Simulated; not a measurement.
# CH8N2OSi at 8 levels of theory: results, times and hardware

CH8N2OSi (SMILES NC(N)(O)[SiH3]) has 13 atoms, and is taken here as neutral and with spin multiplicity 1. A run at the CCSD(T)/def2-TZVPP level (278 basis functions) needed 3.9 min, on 4 threads of an Arm Neoverse V1. Every run below took under five minutes.

Neighbour distances include: Si–C 1.92 Å, C–O 1.43 Å, C–N 1.43 to 1.44 Å, Si–H 1.49 Å. Single points, run with an electronic-structure code. Hardware for each run: 4 threads of an Arm Neoverse V1.

| Method | Basis | Energy (hartree) | Correlation energy (hartree) | HOMO–LUMO gap (eV) | Dipole (D) | Wall time | Notes |
| --- | --- | --- | --- | --- | --- | --- | --- |
| PBE-D4 | def2-TZVPP (278 functions) | −516.82226 | – | 4.91 | 1.05 | 3.0 s | also forces |
| r²SCAN-D4 | def2-TZVPP (278 functions) | −517.08405 | – | 5.63 | 1.15 | 5.5 s | also forces |
| B3LYP-D4 | def2-TZVPP (278 functions) | −517.27371 | – | 6.57 | 1.26 | 5.5 s | also forces |
| PBE0-D4 | def2-TZVPP (278 functions) | −516.86123 | – | 7.05 | – | 3.5 s |  |
| ωB97X-V | def2-TZVPP (278 functions) | −517.11561 | – | 11.33 | – | 9.0 s |  |
| B2PLYP | def2-TZVPP (278 functions) | −516.93494 | – | – | – | 6.5 s | 9 frozen orbitals |
| MP2 | def2-QZVPP (538 functions) | −516.36966 | −1.04382 | – | – | 31 s | 9 frozen orbitals |
| CCSD(T) | def2-TZVPP (278 functions) | −516.35931 | −1.05338 | – | – | 3.9 min | 9 frozen orbitals |

On like hardware and at like settings, r²SCAN-D4/def2-TZVPP took about 1.9 times as long as PBE-D4/def2-TZVPP, and B3LYP-D4/def2-TZVPP about 1.9 times. No ratio to PBE-D4/def2-TZVPP is drawn for the other higher levels, since the runs differ in settings.

The CCSD(T)/def2-TZVPP run was launched with `dft run in.yaml --threads 4 --pin off --events-out ev --progress --plain --max-ram 10444MiB`.

Each time is the wall time of a single run on a shared host, where other jobs can slow it. The times of the program are those of a development build of December 2026. Unless noted, its times include a search for a lower state from other starts. Results belong to these settings; their convergence is not shown here.
